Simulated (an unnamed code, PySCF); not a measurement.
# Timings for C3H9S: r²SCAN and more

C3H9S (SMILES CC(C)[SH2+]) has 13 atoms, and is taken here with a charge of +1 and with spin multiplicity 1. A run at the ωB97X-D3(BJ)/def2-TZVP level (184 basis functions) finished in PySCF, on 1 thread of an AMD EPYC 9R45 (Zen 5).

Neighbour distances: C–S 1.91 Å, C–C 1.51 Å, S–H 1.35 Å, C–H 1.09 Å. Single points, computed with the unnamed code. Each run used 1 thread of an Arm Neoverse V1.

| Method | Basis | Energy (hartree) | Wall time | Notes |
| --- | --- | --- | --- | --- |
| r²SCAN-D4 | def2-SVP (105 functions) | −517.32691 | 3.6 s | no search from other starts |
| HF | STO-3G (33 functions) | −510.44306 | 0.24 s |  |

No ratio is drawn from the two times, since the runs differ in settings.

Another geometry was used too. Neighbour distances: C–S 1.87 Å, C–C 1.51 to 1.52 Å, S–H 1.36 Å, C–H 1.10 Å. Single point, run with PySCF 2.14.0 (with in-house routines). Settings: def2-TZVP (184 functions); density fitting; ωB97X-D3(BJ) on 1 thread of an AMD EPYC 9R45 (Zen 5). Result: energy −517.79414 hartree, HOMO–LUMO gap 13.59 eV.

The r²SCAN-D4/def2-SVP run was launched with `dft run input.yaml --threads 1 --pin off --max-ram 2610MiB --events-out events.jsonl --progress --plain --runs-dir runs`.

Each time is the wall time of a single run on a host shared with other jobs, which makes it rough. The unnamed code was a development build of December 2026, and later builds may differ in speed. Unless noted, its times include a search for a lower state from other starts. The results hold for the settings shown, and need not be converged.
